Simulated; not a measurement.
The cost of calculations on C2H5LiSi

C2H5LiSi has 9 atoms, and is taken here as neutral and with spin multiplicity 1. A run at the CCSD(T)/def2-TZVPP level (193 basis functions) needed 48 s, on 2 threads of an Arm Neoverse V2. Every run below took under a minute.

Neighbour distances include: Si–C 1.88 Å, Li–Si 2.95 Å, C–C 1.22 Å, Li–C 2.17 to 2.32 Å. Single points, run with an electronic-structure code. Settings: def2-TZVPP (193 functions). Each one ran with 2 threads of an Arm Neoverse V2.

Method     Energy (hartree)  Correlation energy (hartree)  HOMO–LUMO gap (eV)  Wall time  Notes
PBE-D4     −375.89083        –                             –                   2.4 s
r²SCAN-D4  −376.09111        –                             –                   4.8 s
B3LYP-D4   −376.22147        –                             –                   3.4 s
PBE0-D4    −375.93117        –                             4.56                3.9 s
ωB97M-V    −376.09894        –                             –                   11 s
CCSD(T)    −375.53426        −0.56298                      –                   48 s       7 frozen orbitals

At the same numerical settings on the same kind of machine, r²SCAN-D4 took about 2.0 times as long as PBE-D4, ωB97M-V about 4.6 times and CCSD(T) about 20 times.

The CCSD(T) run was launched with:
    dft run in.yaml --threads 2 --pin off --events-out ev --progress --plain --max-ram 4352MiB

Each time is the wall time of a single run on a shared host, where other jobs can slow it. The program was a development build of December 2026, and later builds may differ in speed. Unless noted, its times include a search for a lower state from other starts. The results hold for the settings shown, and need not be converged.
